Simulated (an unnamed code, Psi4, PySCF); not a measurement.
How long does MP2 take for P2H3?

P2H3 (SMILES [PH-]P) has 5 atoms, and is taken here with a charge of −1 and with spin multiplicity 1.

Neighbour distances: P–P 2.09 Å, P–H 1.37 to 1.40 Å. Single points, run with the unnamed code. Settings: STO-3G (21 functions). Each one ran with 1 thread of an Intel Xeon 6975P-C (Granite Rapids).

Method    Energy (hartree)  Correlation energy (hartree)  Wall time  Notes
PBE       −676.20475        –                             0.66 s
SVWN5     −673.93557        –                             0.40 s
r²SCAN    −676.51829        –                             1.2 s
HF        −675.33557        –                             0.10 s
HSE06     −676.29594        –                             0.64 s
PBE0      −676.31005        –                             0.56 s
ωB97M-V   −676.61052        –                             8.1 s
B2PLYP    −676.22989        –                             0.68 s     10 frozen orbitals
MP2       −675.39123        −0.05566                      0.10 s     10 frozen orbitals
RPA@PBE   −675.46036        −0.14294                      0.78 s     10 frozen orbitals
CCSD(T)   −675.41519        −0.07962                      0.12 s     10 frozen orbitals
CCSDT     −675.41539        −0.07982                      0.16 s     10 frozen orbitals
CCSDT(Q)  −675.41541        −0.07984                      0.16 s     10 frozen orbitals
CCSDTQ    −675.41540        −0.07984                      1.8 s      10 frozen orbitals
full CI   −675.41540        –                             1.6 s      10 frozen orbitals

With matching settings and hardware, ωB97M-V took about 6.9 times as long as r²SCAN. No ratio to r²SCAN is drawn for the other higher levels, because of different settings, a very short run or possibly different loads on the hosts. CCSDTQ lies 0.21 millihartree below CCSD(T).

The geometry is the same as above. Single points, computed with PySCF 2.14.0. Settings: STO-6G (21 functions). Each one ran with 1 thread of an Arm Neoverse V1.

Method    Energy (hartree)  Correlation energy (hartree)  HOMO–LUMO gap (eV)  Notes
PBE       −681.50081        –                             5.18
r²SCAN    −681.81876        –                             5.65
B3LYP     −681.86132        –                             7.08
B2PLYP    −681.51127        –                             –                   10 frozen orbitals
MP2       −680.64711        −0.05583                      –                   10 frozen orbitals
CISD      −680.66747        −0.07619                      –                   10 frozen orbitals
CCSD(T)   −680.67115        −0.07987                      –                   10 frozen orbitals
CCSDT(Q)  −680.67137        −0.08009                      –                   10 frozen orbitals

The highest filled level lies above zero in at least one run, where the extra charge is then held only by the finite basis. CCSDT(Q) lies 0.22 millihartree below CCSD(T).

The geometry is the same as above. Single points, computed with Psi4 1.11.

Method  Basis                              Energy (hartree)  Correlation energy (hartree)  HOMO–LUMO gap (eV)  Hardware                                                Notes
PBE     aug-cc-pVDZ (81 functions)         −684.19342        –                             1.82                1 thread, Intel Xeon 6975P-C (Granite Rapids)
r²SCAN  aug-cc-pVDZ (81 functions)         −684.46189        –                             2.55                1 thread, Intel Xeon 6975P-C (Granite Rapids)
TPSS0   heavy-aug-cc-pVTZ (142 functions)  −684.58622        –                             2.66                1 thread, Intel Xeon at 2.8 GHz (Skylake/Cascade Lake)  density fitting
MP2     6-311+G** (78 functions)           −683.46423        −0.24988                      –                   1 thread, AMD EPYC 9R45 (Zen 5)                         10 frozen orbitals
CCSD    DZ (42 functions)                  −683.20816        −0.14338                      –                   1 thread, Intel Xeon at 2.8 GHz (Skylake/Cascade Lake)  10 frozen orbitals; Cartesian functions

No ratio to PBE/aug-cc-pVDZ is drawn for the higher levels, since the runs differ in hardware or settings. The highest filled level lies above zero in at least one run, where the extra charge is then held only by the finite basis.

The MP2/6-311+G** run was launched with:
    python run_ase.py

Times are wall-clock times, each measured once on a shared host, where other jobs can slow it. The unnamed code was a development build of December 2026, and later builds may differ in speed. Unless noted, its times include a search for a lower state from other starts. The results hold for the settings shown, and need not be converged.
